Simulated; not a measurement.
# C5H8B2 at 2 levels of theory: results, times and hardware

C5H8B2 (SMILES BC1=CBC(C)=C1) has 15 atoms, and is taken here as neutral and with spin multiplicity 1. A run at the r²SCAN-D4/def2-SVP level (138 basis functions) needed 1.8 s, on 2 threads of an Intel Xeon 6975P-C (Granite Rapids). Every run below took under ten seconds.

Neighbour distances: C–C 1.34 to 1.50 Å, B–C 1.54 to 1.57 Å, C–H 1.08 to 1.09 Å, B–H 1.17 Å. Single points, computed with an electronic-structure code. Each one ran with 2 threads of an Intel Xeon 6975P-C (Granite Rapids).
- r²SCAN-D4 (def2-SVP, 138 functions; no search from other starts): 1.8 s; energy −244.61828 hartree, HOMO–LUMO gap 1.49 eV
- HF (STO-3G, 43 functions): 0.26 s; energy −240.35300 hartree

No ratio is drawn from the two times, since the runs differ in settings.

The r²SCAN-D4/def2-SVP run was launched with `dft run input.yaml --threads 2 --pin off --max-ram 5220MiB --events-out events.jsonl --progress --plain --runs-dir runs`.

Each time is the wall time of a single run on a host shared with other jobs, which makes it rough. The program was a development build of December 2026, and later builds may differ in speed. Unless noted, its times include a search for a lower state from other starts. The results hold for the settings shown, and need not be converged.
